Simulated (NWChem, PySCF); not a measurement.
# What HF cost for CH4BClF

CH4BClF (SMILES [BH3-]C(F)Cl) has 8 atoms, and is taken here with a charge of −1 and with spin multiplicity 1.

Neighbour distances include: C–Cl 1.80 Å, C–F 1.39 Å, B–C 1.65 Å, C–H 1.10 Å. Single points with forces, computed with NWChem 7.3.0. Each run used 1 thread of an Intel Xeon 6975P-C (Granite Rapids).
- HF (3-21G, 48 functions): 2.2 s; energy −620.70867 hartree
- B3LYP (6-31G*, 72 functions; Cartesian functions): 26 s; energy −625.42542 hartree, HOMO–LUMO gap 8.02 eV

The geometry is the same as above. Single point, computed with PySCF 2.14.0. Settings: def2-mTZVPP (109 functions), CCSD(T) (8 frozen orbitals). Result: energy −624.58412 hartree, correlation energy −0.69600 hartree.

The CCSD(T)/def2-mTZVPP run was launched with `OMP_NUM_THREADS=1 python run.py`.

Times are wall-clock times, each measured once on a host shared with other jobs, which makes it rough. The results hold for the settings shown, and need not be converged.
